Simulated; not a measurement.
# ThPd2Si2: results and run times by method

The system is a crystal of composition ThPd2Si2. A run at the HSE06 level (5 atoms, 8×8×8 k mesh) finished in 3.2 min, on 4 threads of an Arm Neoverse V2.

Cell: 5 atoms, space group I4/mmm, edges of 5.860 Å, angles of 137.7°, 137.7° and 61.4°, 18.02 Å³ per atom. Single points with forces, stress, populations and fields on a grid, computed with an electronic-structure code. Settings: no spin polarisation. Hardware for each run: 4 threads of an Arm Neoverse V2.

| Method | Basis | k mesh | Gap (eV) | Pressure (GPa) | Largest force (eV/Å) | Wall time | Notes |
| --- | --- | --- | --- | --- | --- | --- | --- |
| PBE | PAW, 420 eV | 10×10×10 | none | 0.0 | 0.002 | 28 s | also bands on a path, DOS and Bader charges |
| r²SCAN | PAW, 500 eV | 10×10×10 | none | −1.6 | 0.074 | 11 s |  |
| HSE06 | PAW, 420 eV | 8×8×8 | none | −2.6 | 0.193 | 3.2 min |  |

No ratio to PBE is drawn for r²SCAN or HSE06, since the runs differ in settings.

Starting cell: 5 atoms, space group I4/mmm, edges of 5.798 Å, angles of 137.8°, 137.8° and 61.2°, 17.39 Å³ per atom. Relaxations at fixed volume, computed with an electronic-structure code. Settings: an 8×8×8 k mesh; no spin polarisation. Each run used 8 threads of an Arm Neoverse V1.

| Method | Basis | Gap (eV) | Wall time |
| --- | --- | --- | --- |
| BLYP-D3(BJ) | PAW, 420 eV | none | 6.3 s |
| r²SCAN | PAW, 500 eV | none | 13 s |

No cost ratio is given, since the runs differ in settings.

The HSE06 run was launched with `dft run input.yaml --threads 4 --pin off --max-ram 8192MiB --backend cpu --events-out ev --progress --plain --runs-dir out`.

Each time is the wall time of a single run on a host shared with other jobs, which makes it rough. The times of the program are those of a development build of December 2026. Results belong to these settings; their convergence is not shown here.
